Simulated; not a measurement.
# How long does HSE06 take for In16AsP16H3?

The system is a slab of composition In16AsP16H3. A run at the HSE06-D3(BJ) level (36 atoms, 2×2×1 k mesh) took 5.8 min, on 8 threads of an Intel Xeon 6975P-C (Granite Rapids). Every run below took under ten minutes.

Cell: 36 atoms, edges of 8.300, 11.738 and 21.725 Å, angles of 90°. Single points, run with an electronic-structure code. Settings: a 2×2×1 k mesh; no spin polarisation. Each run used 8 threads of an Intel Xeon 6975P-C (Granite Rapids).

| Method | Basis | Gap (eV) | Largest force (eV/Å) | Wall time | Notes |
| --- | --- | --- | --- | --- | --- |
| PBE-D3(BJ) | PAW, 420 eV | 0.78 | 1.302 | 9.7 s | also forces |
| r²SCAN+rVV10 | PAW, 500 eV | 1.00 | 1.514 | 96 s | also forces |
| HSE06-D3(BJ) | PAW, 420 eV | 1.36 | – | 5.8 min |  |

No ratio to PBE-D3(BJ) is drawn for r²SCAN+rVV10 or HSE06-D3(BJ), since the runs differ in settings. From PBE-D3(BJ) to HSE06-D3(BJ) the gap goes from 0.78 to 1.36 eV. The forces show that the atoms are well away from equilibrium.

The HSE06-D3(BJ) run was launched with `dft run input.yaml --threads 8 --pin off --max-ram 15360MiB --backend cpu --events-out ev --progress --plain --runs-dir out`.

Times are wall-clock times, each measured once on a host shared with other jobs, which makes it rough. The program was a development build of December 2026, and later builds may differ in speed. Gaps lie between the cell's highest filled and lowest empty level on the k mesh. Results belong to these settings; their convergence is not shown here.
